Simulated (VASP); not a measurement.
What PBE and r²SCAN cost for La2Ni2O6

The system is a supercell of composition La2Ni2O6. A run at the r²SCAN+U level (10 atoms, 5×5×5 k mesh) needed 15 min in VASP, with 1 MPI rank on an Intel Xeon Platinum 8375C (Ice Lake).

Cell: 10 atoms, edges of 5.431 Å, angles of 60°, 11.32 Å³ per atom. Single points with forces, stress and populations, computed with VASP 6.6.1. Settings: a 5×5×5 k mesh; spin-polarised.

Method    Basis                    Gap (eV)  Pressure (GPa)  Wall time  Hardware                                          Notes
PBE+U     PAW (La, Ni, O), 520 eV  none      1.0             3.1 min    1 MPI rank, AMD EPYC 9R14 (Zen 4)                 U = 6.2 eV on Ni; also fields on a grid
r²SCAN+U  PAW (La, Ni, O), 580 eV  none      −2.9            15 min     1 MPI rank, Intel Xeon Platinum 8375C (Ice Lake)  U = 3.72 eV on Ni

No ratio is drawn from the two times, since the runs differ in hardware and settings. The time of r²SCAN+U includes a first step with PBE, which took 5.1 min.

Each step of the r²SCAN+U run was launched with:
    mpirun -np 1 vasp_std > vasp.out

Each time is the wall time of a single run on a shared host, where other jobs can slow it. Results belong to these settings; their convergence is not shown here.
